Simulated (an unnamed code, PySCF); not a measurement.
Timings for C2H6InN: r²SCAN and more

C2H6InN has 10 atoms, and is taken here as neutral and with spin multiplicity 1.

Neighbour distances include: In–C 2.24 Å, C–N 1.25 Å, C–C 1.49 Å, In–H 1.74 to 1.77 Å. Single points, computed with the unnamed code. Hardware for each run: 2 threads of an Arm Neoverse V1.

Method     Basis                    Energy (hartree)  HOMO–LUMO gap (eV)  Wall time  Notes
r²SCAN-D4  def2-SVP (98 functions)  −324.52401        2.96                2.0 s      no search from other starts; core potential
HF         STO-3G (48 functions)    −5814.85045       –                   0.42 s

No cost ratio is given, since the runs differ in settings.

Neighbour distances at the start include: In–C 2.24 Å, C–N 1.25 Å, C–C 1.49 Å, In–H 1.74 to 1.77 Å. Geometry optimisation, computed with the unnamed code. Settings: def2-TZVP (179 functions); core potential. PBE0-D4 took 2.2 min on 4 threads of an Arm Neoverse N1. Result: energy −324.54394 hartree, dipole 2.45 D.

The geometry is the same as at the start just above. Single point, computed with PySCF 2.14.0. Settings: ANO-RCC-VDZP (115 functions); sfX2C; MP2 (21 frozen orbitals). Result: energy −6012.77808 hartree, correlation energy −0.86531 hartree.

The MP2/ANO-RCC-VDZP run was launched with:
    OMP_NUM_THREADS=1 python run.py

Times are wall-clock times, each measured once on a host shared with other jobs, which makes it rough. The times of the unnamed code are those of a development build of December 2026. Unless noted, its times include a search for a lower state from other starts. Results belong to these settings; their convergence is not shown here.
